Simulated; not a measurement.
# What PBE and CCSDT(Q) cost for CH3Ga

CH3Ga has 5 atoms, and is taken here as neutral and with spin multiplicity 5, which need not be its ground state. A run at the CCSDT(Q)/cc-pVDZ level (56 basis functions) finished in 24 s, on 1 thread of an Arm Neoverse V2. Every run below took under a minute.

Neighbour distances: Ga–C 1.96 Å, Ga–H 1.60 Å, C–H 1.09 Å. Single points, run with an electronic-structure code. Each run used 1 thread of an Arm Neoverse V2.

| Method | Basis | Energy (hartree) | Correlation energy (hartree) | Wall time | Notes |
| --- | --- | --- | --- | --- | --- |
| LDA | cc-pVDZ (56 functions) | −1960.98945 | – | 0.72 s | unrestricted |
| PBE | cc-pVDZ (56 functions) | −1964.07477 | – | 1.5 s | unrestricted |
| r²SCAN | cc-pVDZ (56 functions) | −1964.39703 | – | 3.9 s | unrestricted |
| HF | cc-pVDZ (56 functions) | −1962.57313 | – | 1.2 s | unrestricted |
| B3LYP | cc-pVDZ (56 functions) | −1964.47544 | – | 2.0 s | unrestricted |
| HSE06 | cc-pVDZ (56 functions) | −1964.12090 | – | 2.2 s | unrestricted |
| ωB97M-V | cc-pVDZ (56 functions) | −1964.28086 | – | 10 s | unrestricted |
| B2PLYP | cc-pVDZ (56 functions) | −1963.95275 | – | 2.5 s | 15 frozen orbitals; unrestricted |
| MP2 | def2-SVP (61 functions) | −1962.47016 | −0.15744 | 1.2 s | 15 frozen orbitals; restricted open-shell |
| RPA@PBE | cc-pVDZ (56 functions) | −1962.85639 | −0.31135 | 1.9 s | 15 frozen orbitals; unrestricted |
| CCSD(T) | cc-pVDZ (56 functions) | −1962.75908 | −0.18595 | 4.4 s | 15 frozen orbitals; unrestricted |
| CCSDT(Q) | cc-pVDZ (56 functions) | −1962.76040 | −0.18727 | 24 s | 15 frozen orbitals; unrestricted |

No ratio to PBE/cc-pVDZ is drawn for the higher levels, because of different settings or searches for a lower state. CCSDT(Q)/cc-pVDZ lies 1.32 millihartree below CCSD(T)/cc-pVDZ.

The CCSDT(Q)/cc-pVDZ run was launched with `dft run in.yaml --threads 1 --pin off --events-out ev --progress --plain --max-ram 2393MiB`.

Each time is the wall time of a single run on a host shared with other jobs, which makes it rough. The times of the program are those of a development build of December 2026. Unless noted, its times include a search for a lower state from other starts. The results hold for the settings shown, and need not be converged.
